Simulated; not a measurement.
What PBE and PBE0 cost for Sn3H2O7

Sn3H2O7 has 12 atoms, and is taken here with a charge of −1 and with spin multiplicity 2. A run at the PBE0-D4/def2-TZVP level (379 basis functions) needed 43 s, on 4 threads of an AMD EPYC 7B13 (Zen 3).

Neighbour distances: Sn–Sn 3.37 Å, Sn–O 1.97 to 2.49 Å, O–O 1.42 to 1.47 Å, O–H 0.97 Å. Single points, computed with an electronic-structure code. Settings: def2-TZVP (379 functions); unrestricted; no search from other starts; core potential. Each run used 4 threads of an AMD EPYC 7B13 (Zen 3).

Method   Energy (hartree)  Wall time  Notes
PBE-D4   −1170.41498       14 s       started from an earlier run
PBE0-D4  −1170.36124       43 s

No ratio is drawn from the two times, since the runs differ in settings. The highest filled level lies above zero in at least one run, where the extra charge is then held only by the finite basis.

The PBE0-D4 run was launched with:
    dft run in.yaml --threads 4 --pin off --events-out ev --progress --plain --max-ram 6963MiB

Each time is the wall time of a single run on a host shared with other jobs, which makes it rough. The times of the program are those of a development build of December 2026. The results hold for the settings shown, and need not be converged.
